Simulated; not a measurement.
BSnH4Cl at 6 levels of theory: results, times and hardware

BSnH4Cl (SMILES Cl[BH][SnH3]) has 7 atoms, and is taken here as neutral and with spin multiplicity 1. A run at the CCSD(T)/def2-TZVPP level (179 basis functions) needed 66 s, on 2 threads of an Arm Neoverse V2. Every run below took under five minutes.

Neighbour distances: B–Sn 2.25 Å, B–Cl 1.74 Å, Sn–H 1.71 Å, B–H 1.19 Å. Single points, run with an electronic-structure code. Settings: def2-TZVPP (179 functions); core potential. Each one ran with 2 threads of an Arm Neoverse V2.

Method     Energy (hartree)  Correlation energy (hartree)  HOMO–LUMO gap (eV)  Wall time  Notes
PBE-D4     −701.52581        –                             –                   2.2 s
r²SCAN-D4  −701.79640        –                             –                   4.6 s
B3LYP-D4   −701.87224        –                             –                   3.0 s
PBE0-D4    −701.58401        –                             5.34                2.9 s
ωB97M-V    −701.66859        –                             –                   10 s
CCSD(T)    −700.56448        −0.68616                      –                   66 s       10 frozen orbitals

With matching settings and hardware, r²SCAN-D4 took about 2.1 times as long as PBE-D4, ωB97M-V about 4.6 times and CCSD(T) about 30 times.

The CCSD(T) run was launched with:
    dft run in.yaml --threads 2 --pin off --events-out ev --progress --plain --max-ram 4352MiB

Times are wall-clock times, each measured once on a host shared with other jobs, which makes it rough. The program was a development build of December 2026, and later builds may differ in speed. Unless noted, its times include a search for a lower state from other starts. Results belong to these settings; their convergence is not shown here.
